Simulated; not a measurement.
# Timings for C2H4ClFSi: r²SCAN, CCSD(T) and more

C2H4ClFSi (SMILES F[Si]1(Cl)CC1) has 9 atoms, and is taken here as neutral and with spin multiplicity 1. A run at the CCSD(T)/def2-SVP level (98 basis functions) took 4.5 s, on 2 threads of an Arm Neoverse V2. Every run below took under ten seconds.

Neighbour distances include: Si–Cl 2.04 Å, Si–F 1.61 Å, Si–C 1.82 Å, C–C 1.59 Å. Single points, computed with an electronic-structure code. Hardware for each run: 2 threads of an Arm Neoverse V2.

| Method | Basis | Energy (hartree) | Correlation energy (hartree) | Wall time | Notes |
| --- | --- | --- | --- | --- | --- |
| MP2 | def2-TZVPP (233 functions) | −926.99994 | −0.88987 | 3.6 s | 13 frozen orbitals |
| CCSD(T) | def2-SVP (98 functions) | −926.37165 | −0.74653 | 4.5 s | 13 frozen orbitals |

No cost ratio is given, since the runs differ in settings.

Another geometry was used too. Neighbour distances include: Si–Cl 1.99 Å, Si–F 1.61 Å, Si–C 1.87 Å, C–C 1.57 Å. Single point, computed with an electronic-structure code. Settings: def2-SVP (98 functions); no search from other starts. r²SCAN-D4 took 1.3 s on 2 threads of an Arm Neoverse V2. Result: energy −927.70392 hartree.

The CCSD(T)/def2-SVP run was launched with `dft run input.yaml --threads 2 --pin off --max-ram 4350MiB --events-out events.jsonl --progress --plain --runs-dir runs`.

Each time is the wall time of a single run on a shared host, where other jobs can slow it. The program was a development build of December 2026, and later builds may differ in speed. Unless noted, its times include a search for a lower state from other starts. Results belong to these settings; their convergence is not shown here.
